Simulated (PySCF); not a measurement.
# C5H6F2O at 2 levels of theory: results, times and hardware

C5H6F2O (SMILES C=CCC(F)C(=O)F) has 14 atoms, and is taken here as neutral and with spin multiplicity 1. A TDDFT calculation at the B3LYP/def2-SVPD level (217 basis functions) took 63 s in PySCF, on 1 thread of an Arm Neoverse N1. Every run below took under five minutes.

Neighbour distances: C–F 1.40 to 1.43 Å, C–O 1.19 Å, C–C 1.33 to 1.56 Å, C–H 1.06 to 1.15 Å. TDDFT calculation with polarisability, computed with PySCF 2.14.0 (with in-house routines). Settings: def2-SVPD (217 functions); density fitting. B3LYP (5 singlets and 2 triplets) took 63 s on 1 thread of an Arm Neoverse N1. Result: lowest singlet excitation 5.42 eV, HOMO–LUMO gap 6.40 eV.

The geometry is the same as above. NMR calculation with field gradients, computed with PySCF 2.14.0 (with in-house routines). Settings: pcSseg-1 (166 functions); density fitting. PBE0 took 36 s on 1 thread of an Arm Neoverse N1. Result: mean C shielding 68.5 ppm, mean H shielding 26.68 ppm, HOMO–LUMO gap 7.09 eV.

Times are wall-clock times, each measured once on a shared host, where other jobs can slow it. Results belong to these settings; their convergence is not shown here.
